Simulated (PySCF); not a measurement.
# C4H5F3O at 2 levels of theory: results, times and hardware

C4H5F3O (SMILES OCCC(F)=C(F)F) has 13 atoms, and is taken here as neutral and with spin multiplicity 1. A TDDFT calculation at the B3LYP/def2-SVPD level (212 basis functions) finished in 55 s in PySCF, on 1 thread of an Arm Neoverse N1. Every run below took under a minute.

Neighbour distances include: C–F 1.39 to 1.49 Å, C–O 1.38 Å, C–C 1.37 to 1.62 Å, O–H 1.05 Å. TDDFT calculation with polarisability, computed with PySCF 2.14.0 (with in-house routines). Settings: def2-SVPD (212 functions); density fitting. B3LYP (5 singlets and 2 triplets) took 55 s on 1 thread of an Arm Neoverse N1. Result: lowest singlet excitation 5.71 eV, HOMO–LUMO gap 6.25 eV.

The geometry is the same as above. NMR calculation with field gradients, run with PySCF 2.14.0 (with in-house routines). Settings: pcSseg-1 (161 functions); density fitting. PBE0 took 32 s on 1 thread of an Arm Neoverse N1. Result: mean C shielding 64.9 ppm, mean H shielding 27.02 ppm, HOMO–LUMO gap 6.70 eV.

Each time is the wall time of a single run on a shared host, where other jobs can slow it. The results hold for the settings shown, and need not be converged.
